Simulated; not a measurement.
# B16AsP15: results and run times by method

The system is a supercell of composition B16AsP15 with a charge of +1 per cell. A run at the HSE06 level (32 atoms, 1×1×1 shifted k mesh) finished in 23 s, on 8 threads of an Intel Xeon Platinum 8559C (Emerald Rapids), building on an earlier run. Every run below took under a minute.

Cell: 32 atoms, edges of 7.878 Å, angles of 109.5°, 11.76 Å³ per atom. Single points with forces, computed with an electronic-structure code. Settings: a 1×1×1 shifted k mesh; spin-polarised; total moment held. Each run used 8 threads of an Intel Xeon Platinum 8559C (Emerald Rapids).
- PBE (plane waves to 550 eV with PAW (an earlier set)): 3.7 s; gap 0.19 eV, largest force 0.022 eV/Å, net moment 1.00 μB
- r²SCAN (plane waves to 500 eV with PAW (an earlier set)): 6.3 s; gap 0.30 eV, largest force 0.080 eV/Å, net moment 1.00 μB
- HSE06 (plane waves to 420 eV with PAW (an earlier set); started from an earlier run; also populations, field gradients and analysis of states): 23 s; largest force 0.145 eV/Å

No ratio to PBE is drawn for r²SCAN or HSE06, since the runs differ in settings. At one k point in this cell, the results of HSE06 may be off.

The HSE06 run was launched with `dft run input.yaml --threads 8 --pin off --max-ram 19783MiB --backend cpu --events-out ev --progress --plain --runs-dir out`.

Each time is the wall time of a single run on a host shared with other jobs, which makes it rough. The program was a development build of December 2026, and later builds may differ in speed. With spin, its times can include a search for a lower state. Gaps lie between the cell's highest filled and lowest empty level on the k mesh. The 1×1×1 mesh is coarse, and a denser one would cost more. Results belong to these settings; their convergence is not shown here.
